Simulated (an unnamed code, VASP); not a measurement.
# Pt: results and run times by method

The system is a crystal of composition Pt. A run at the r²SCAN level (1 atom, 26×26×26 k mesh) needed 2.6 min in the unnamed code, on 1 thread of an Arm Neoverse N1.

Cell: 1 atom, space group I4/mmm, edges of 2.766 Å, angles of 104.2°, 104.2° and 120.7°, 15.82 Å³ per atom. Single points with forces, stress, bands on a path, DOS, Bader charges and populations, computed with the unnamed code. Settings: a 26×26×26 k mesh; no spin polarisation. Hardware for each run: 1 thread of an Arm Neoverse N1.
- PBE (plane waves to 420 eV with PAW): 84 s; no gap, pressure 0.0 GPa
- r²SCAN (plane waves to 500 eV with PAW): 2.6 min; no gap, pressure −5.5 GPa

No ratio is drawn from the two times, since the runs differ in settings.

Starting cell: 1 atom, space group I4/mmm, edges of 2.746 Å, angles of 104.1°, 104.1° and 120.8°, 15.48 Å³ per atom. Relaxation of cell and atoms, run with VASP 6.6.1. Settings: plane waves to 600 eV with PAW (Pt); a 26×26×26 k mesh; no spin polarisation; r²SCAN. Result: relaxed volume 15.52 Å³/atom, no gap.

The r²SCAN (unnamed code) run was launched with `dft run input.yaml --threads 1 --pin off --max-ram 2560MiB --backend cpu --events-out ev --progress --plain --runs-dir out`.

Times are wall-clock times, each measured once on a shared host, where other jobs can slow it. The unnamed code was a development build of December 2026, and later builds may differ in speed. Results belong to these settings; their convergence is not shown here.
